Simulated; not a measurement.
# GaSi2NH8O2: results and run times by method

GaSi2NH8O2 (SMILES N[SiH2][O][GaH][O][SiH3]) has 14 atoms, and is taken here as neutral and with spin multiplicity 1. A run at the r²SCAN-D4/def2-SVP level (150 basis functions) finished in 5.1 s, on 2 threads of an Arm Neoverse V1. Every run below took under ten seconds.

Neighbour distances include: Ga–O 1.72 to 1.74 Å, Si–O 1.63 to 1.64 Å, Si–N 1.72 Å, Ga–H 1.51 Å. Single points, computed with an electronic-structure code. Hardware for each run: 2 threads of an Arm Neoverse V1.

| Method | Basis | Energy (hartree) | HOMO–LUMO gap (eV) | Wall time | Notes |
| --- | --- | --- | --- | --- | --- |
| r²SCAN-D4 | def2-SVP (150 functions) | −2713.24219 | 5.07 | 5.1 s | no search from other starts |
| HF | STO-3G (59 functions) | −2678.28295 | – | 0.58 s |  |

No cost ratio is given, since the runs differ in settings.

The r²SCAN-D4/def2-SVP run was launched with `dft run input.yaml --threads 2 --pin off --max-ram 6090MiB --events-out events.jsonl --progress --plain --runs-dir runs`.

Each time is the wall time of a single run on a shared host, where other jobs can slow it. The program was a development build of December 2026, and later builds may differ in speed. Unless noted, its times include a search for a lower state from other starts. Results belong to these settings; their convergence is not shown here.
